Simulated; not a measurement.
# How long does r²SCAN take for LiH2?

The system is a crystal of composition LiH2. A run at the r²SCAN level (6 atoms, 10×10×4 k mesh) took 4.1 s, on 1 thread of an Intel Xeon 6975P-C (Granite Rapids), building on an earlier run.

Cell: 6 atoms, space group C2/m, edges of 2.784, 2.784 and 7.534 Å, angles of 95.4°, 95.4° and 90.1°, 9.64 Å³ per atom. Single points with analysis of states, run with an electronic-structure code. Settings: a 10×10×4 k mesh; no spin polarisation; started from an earlier run. Hardware for each run: 1 thread of an Intel Xeon 6975P-C (Granite Rapids).

| Method | Basis | Gap (eV) | Wall time |
| --- | --- | --- | --- |
| PBE | PAW, 420 eV | 2.10 | 1.8 s |
| r²SCAN | PAW, 500 eV | 2.57 | 4.1 s |

No cost ratio is given, since the runs differ in settings.

The r²SCAN run was launched with `dft run input.yaml --threads 1 --pin off --max-ram 2560MiB --backend cpu --events-out ev --progress --plain --runs-dir out`.

Times are wall-clock times, each measured once on a host shared with other jobs, which makes it rough. The times of the program are those of a development build of December 2026. Gaps are read on the k mesh, which can miss the band edges. Results belong to these settings; their convergence is not shown here.
